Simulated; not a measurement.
Al6Sn at 8 levels of theory: results, times and hardware

Al6Sn has 7 atoms, and is taken here as neutral and with spin multiplicity 1. A run at the CCSD(T)/def2-SVP level (134 basis functions) finished in 8.5 s, on 4 threads of an Intel Xeon 6975P-C (Granite Rapids), building on an earlier run. Every run below took under ten seconds.

Neighbour distances: Al–Sn 2.79 Å, Al–Al 2.58 to 2.84 Å. Single points, computed with an electronic-structure code. Settings: no search from other starts; core potential; started from an earlier run. Each run used 4 threads of an Intel Xeon 6975P-C (Granite Rapids).

Method     Basis                      Energy (hartree)  Correlation energy (hartree)  HOMO–LUMO gap (eV)  Wall time  Notes
PBE-D4     def2-TZVP (272 functions)  −1668.23488       –                             1.14                2.4 s
revPBE-D4  def2-TZVP (272 functions)  −1668.77945       –                             1.15                2.4 s
r²SCAN-D4  def2-TZVP (272 functions)  −1668.92873       –                             1.29                5.5 s
LC-ωPBE    def2-TZVP (272 functions)  −1668.41129       –                             5.71                4.4 s
PBE0-D4    def2-TZVP (272 functions)  −1668.34634       –                             2.32                6.0 s
MP2        def2-TZVP (272 functions)  −1665.69780       −0.85866                      –                   7.0 s      34 frozen orbitals
RPA@PBE    def2-TZVP (272 functions)  −1666.00125       −1.23866                      –                   6.0 s      34 frozen orbitals
CCSD(T)    def2-SVP (134 functions)   −1664.92466       −0.60514                      –                   8.5 s      34 frozen orbitals

No ratio to PBE-D4/def2-TZVP is drawn for the higher levels, because of different settings or a start from an earlier run.

The CCSD(T)/def2-SVP run was launched with:
    dft run in.yaml --threads 4 --pin off --events-out ev --progress --plain --max-ram 4787MiB

Each time is the wall time of a single run on a shared host, where other jobs can slow it. The times of the program are those of a development build of December 2026. Results belong to these settings; their convergence is not shown here.
